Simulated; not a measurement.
# The cost of calculations on C4H3NO2S

C4H3NO2S (SMILES O=C(O)c1ccns1) has 11 atoms, and is taken here as neutral and with spin multiplicity 1. A run at the CCSD(T)/def2-SVP level (131 basis functions) needed 23 s, on 4 threads of an Arm Neoverse V1. Every run below took under a minute.

Neighbour distances include: N–S 1.66 Å, C–S 1.73 Å, C–O 1.21 to 1.35 Å, C–N 1.32 Å. Single points, computed with an electronic-structure code. Each run used 4 threads of an Arm Neoverse V1.

| Method | Basis | Energy (hartree) | Correlation energy (hartree) | Wall time | Notes |
| --- | --- | --- | --- | --- | --- |
| MP2 | def2-TZVPP (301 functions) | −756.53283 | −1.45996 | 7.8 s | 12 frozen orbitals |
| CCSD(T) | def2-SVP (131 functions) | −755.75617 | −1.24778 | 23 s | 12 frozen orbitals |

No ratio is drawn from the two times, since the runs differ in settings.

Another geometry was used too. Neighbour distances include: N–S 1.62 Å, C–S 1.73 Å, C–O 1.20 to 1.34 Å, C–N 1.31 Å. Single point, run with an electronic-structure code. Settings: def2-SVP (131 functions); no search from other starts. r²SCAN-D4 took 1.9 s on 4 threads of an Arm Neoverse V1. Result: energy −757.02008 hartree.

The CCSD(T)/def2-SVP run was launched with `dft run input.yaml --threads 4 --pin off --max-ram 7830MiB --events-out events.jsonl --progress --plain --runs-dir runs`.

Times are wall-clock times, each measured once on a host shared with other jobs, which makes it rough. The program was a development build of December 2026, and later builds may differ in speed. Unless noted, its times include a search for a lower state from other starts. The results hold for the settings shown, and need not be converged.
